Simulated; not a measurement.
# How long does r²SCAN take for Tl2TeCl6?

The system is a crystal of composition Tl2TeCl6. A relaxation of cell and atoms at the r²SCAN+rVV10 level (9 atoms, 6×6×6 k mesh) took 2.0 min, on 4 threads of an Arm Neoverse V1. Every run below took under five minutes.

Starting cell: 9 atoms, space group P-31m, edges of 7.267, 7.267 and 6.351 Å, angles of 90°, 90° and 120°, 32.27 Å³ per atom. Relaxation of cell and atoms, run with an electronic-structure code. Settings: plane waves to 500 eV with PAW; a 6×6×6 k mesh; no spin polarisation. r²SCAN+rVV10 took 2.0 min on 4 threads of an Arm Neoverse V1. Result: relaxed volume 32.35 Å³/atom, gap 1.60 eV.

Starting cell: 9 atoms, space group P-31m, edges of 6.841, 6.841 and 6.419 Å, angles of 90°, 90° and 120°, 28.90 Å³ per atom. Relaxation of cell and atoms, run with an electronic-structure code. Settings: plane waves to 420 eV with PAW; a 6×6×4 k mesh; no spin polarisation. PBEsol took 41 s on 4 threads of an Arm Neoverse V1. Result: relaxed volume 32.27 Å³/atom, gap 1.35 eV.

The r²SCAN+rVV10 run was launched with `dft run input.yaml --threads 4 --pin off --max-ram 4608MiB --backend cpu --events-out ev --progress --plain --runs-dir out`.

Times are wall-clock times, each measured once on a shared host, where other jobs can slow it. The times of the program are those of a development build of December 2026. Gaps are read on the k mesh, which can miss the band edges. The results hold for the settings shown, and need not be converged.
